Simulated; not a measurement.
How long does r²SCAN take for Fe9Co7?

The system is a crystal of composition Fe9Co7. A relaxation of cell and atoms at the r²SCAN level (16 atoms, 6×6×6 k mesh) finished in 9.2 min, on 4 threads of an Intel Xeon at 2.5 GHz (Skylake/Cascade Lake).

Starting cell: 16 atoms, space group Pm-3m, edges of 5.673 Å, angles of 90°, 11.41 Å³ per atom. Relaxations of cell and atoms, run with an electronic-structure code. Further output: populations. Settings: spin-polarised.

Method  Basis        k mesh  Relaxed volume (Å³/atom)  Gap (eV)  Net moment (μB)  Wall time  Hardware                                                 Notes
PBE     PAW, 420 eV  8×8×8   11.53                     none      36.69            11 min     1 thread, Intel Xeon 6975P-C (Granite Rapids)
PBEsol  PAW, 420 eV  6×6×6   11.03                     none      36.50            2.0 min    4 threads, Intel Xeon 6975P-C (Granite Rapids)           also fields on a grid
r²SCAN  PAW, 500 eV  6×6×6   11.42                     none      38.46            9.2 min    4 threads, Intel Xeon at 2.5 GHz (Skylake/Cascade Lake)

No ratio to PBE is drawn for r²SCAN, since the runs differ in hardware and settings.

The r²SCAN run was launched with:
    dft run input.yaml --threads 4 --pin off --max-ram 10240MiB --backend cpu --events-out ev --progress --plain --runs-dir out

Each time is the wall time of a single run on a host shared with other jobs, which makes it rough. The times of the program are those of a development build of December 2026. With spin, its times can include a search for a lower state. Some runs may not have reached the lowest state. Results belong to these settings; their convergence is not shown here.
